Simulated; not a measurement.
# How long does CCSDTQ take for H3Te?

H3Te has 4 atoms, and is taken here with a charge of −1 and with spin multiplicity 1. A run at the CCSDTQ/def2-SVPD level (59 basis functions) finished in 18 s, on one NVIDIA H100 GPU and 2 threads of an AMD EPYC 7R13 (Zen 3). Every run below took under a minute.

Neighbour distances: Te–H 1.66 to 1.94 Å. Single points, computed with an electronic-structure code. Settings: def2-SVPD (59 functions); core potential.

| Method | Energy (hartree) | Correlation energy (hartree) | HOMO–LUMO gap (eV) | Wall time | Hardware | Notes |
| --- | --- | --- | --- | --- | --- | --- |
| BLYP | −269.71056 | – | – | 0.73 s | 1 thread, AMD EPYC 7R13 (Zen 3) |  |
| PBE | −269.75783 | – | 2.63 | 1.2 s | 1 thread, AMD EPYC 7R13 (Zen 3) |  |
| r²SCAN | −269.87093 | – | – | 2.0 s | 1 thread, AMD EPYC 7R13 (Zen 3) |  |
| HF | −268.65262 | – | – | 1.4 s | 1 thread, AMD EPYC 7R13 (Zen 3) | unrestricted |
| B3LYP | −269.86779 | – | – | 0.79 s | 1 thread, AMD EPYC 7R13 (Zen 3) |  |
| PBE0 | −269.77440 | – | 4.13 | 0.84 s | 1 thread, AMD EPYC 7R13 (Zen 3) |  |
| ωB97M-V | −269.71641 | – | 6.59 | 3.3 s | 1 thread, AMD EPYC 7R13 (Zen 3) |  |
| B2PLYP | −269.46960 | – | – | 1.5 s | 1 thread, AMD EPYC 7R13 (Zen 3) | 9 frozen orbitals |
| RPA@PBE | −268.93459 | −0.29981 | – | 1.4 s | 1 thread, AMD EPYC 7R13 (Zen 3) | 9 frozen orbitals |
| CCSD(T) | −268.84175 | −0.18913 | – | 1.3 s | 1 thread, AMD EPYC 7R13 (Zen 3) | 9 frozen orbitals |
| BCCD(T) | −268.84176 | −0.18914 | – | 1.4 s | 1 thread, AMD EPYC 7R13 (Zen 3) | 9 frozen orbitals |
| CCSDT(Q) | −268.84297 | −0.19035 | – | 18 s | 1 thread, AMD EPYC 7R13 (Zen 3) | 9 frozen orbitals |
| CCSDTQ | −268.84299 | −0.19037 | – | 18 s | 1 × NVIDIA H100 + 2 threads, AMD EPYC 7R13 (Zen 3) | 9 frozen orbitals |

On like hardware and at like settings, RPA@PBE took about 0.42 times as long as ωB97M-V, CCSD(T) about 0.39 times and CCSDT(Q) about 5.3 times. A ratio under one can come from fewer iterations or a quieter host. No ratio to ωB97M-V is drawn for CCSDTQ, since the runs differ in hardware. The highest filled level lies above zero in at least one run, where the extra charge is then held only by the finite basis. CCSDTQ lies 1.24 millihartree below CCSD(T). A busy host probably lengthened the run of CCSDTQ.

The CCSDTQ run was launched with `dft run in.yaml --threads 2 --pin off --events-out ev --progress --plain --max-ram 24576MiB --backend cuda --devices 0, --max-vram 18GiB`.

Each time is the wall time of a single run on a host shared with other jobs, which makes it rough. Other jobs may have used the GPU too. The times of the program are those of a development build of December 2026. Unless noted, its times include a search for a lower state from other starts. The results hold for the settings shown, and need not be converged.
